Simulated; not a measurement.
# How long does r²SCAN take for LaMo17S36?

The system is a supercell of composition LaMo17S36 with a charge of −1 per cell. A run at the r²SCAN level (54 atoms, 3×3×2 k mesh) finished in 4.7 min, on 4 threads of an Arm Neoverse V1.

Starting cell: 54 atoms, edges of 9.507, 9.507 and 12.324 Å, angles of 90°, 90° and 120°, 17.86 Å³ per atom. Relaxation of the atoms, run with an electronic-structure code. Further output: populations, fields on a grid and field gradients. Settings: plane waves to 420 eV with PAW; a 3×3×2 k mesh; no spin polarisation. PBE took 8.3 min on 4 threads of an Arm Neoverse V1. Result: no gap.

Cell: 54 atoms, edges of 9.507, 9.507 and 12.324 Å, angles of 90°, 90° and 120°, 17.86 Å³ per atom. Its atoms' positions may differ from those above. Single point with forces, stress, populations and field gradients, run with an electronic-structure code. Settings: plane waves to 500 eV with PAW; a 3×3×2 k mesh; no spin polarisation. r²SCAN took 4.7 min on 4 threads of an Arm Neoverse V1. Result: no gap, largest force 0.216 eV/Å.

The r²SCAN run was launched with `dft run input.yaml --threads 4 --pin off --max-ram 8192MiB --backend cpu --events-out ev --progress --plain --runs-dir out`.

Each time is the wall time of a single run on a host shared with other jobs, which makes it rough. The times of the program are those of a development build of December 2026. The results hold for the settings shown, and need not be converged.
